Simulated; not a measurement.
The cost of calculations on C5H6BBr

C5H6BBr (SMILES C=C(BBr)C#CC) has 13 atoms, and is taken here as neutral and with spin multiplicity 1. A run at the CCSD(T)/def2-SVP level (146 basis functions) needed 37 s, on 4 threads of an Arm Neoverse V2. Every run below took under a minute.

Neighbour distances include: B–Br 1.92 Å, C–C 1.22 to 1.46 Å, B–C 1.55 Å, C–H 1.09 to 1.10 Å. Single points, run with an electronic-structure code. Each run used 4 threads of an Arm Neoverse V2.

Method   Basis                       Energy (hartree)  Correlation energy (hartree)  Wall time  Notes
MP2      def2-TZVPP (318 functions)  −2791.13344       −1.15942                      9.0 s      15 frozen orbitals
CCSD(T)  def2-SVP (146 functions)    −2790.47052       −1.04844                      37 s       15 frozen orbitals

No ratio is drawn from the two times, since the runs differ in settings.

Another geometry was used too. Neighbour distances include: B–Br 1.87 Å, C–C 1.20 to 1.44 Å, B–C 1.55 Å, C–H 1.08 to 1.09 Å. Single point, computed with an electronic-structure code. Settings: def2-SVP (146 functions); no search from other starts. r²SCAN-D4 took 1.9 s on 4 threads of an Arm Neoverse V2. Result: energy −2792.47854 hartree.

The CCSD(T)/def2-SVP run was launched with:
    dft run input.yaml --threads 4 --pin off --max-ram 7830MiB --events-out events.jsonl --progress --plain --runs-dir runs

Each time is the wall time of a single run on a host shared with other jobs, which makes it rough. The times of the program are those of a development build of December 2026. Unless noted, its times include a search for a lower state from other starts. Results belong to these settings; their convergence is not shown here.
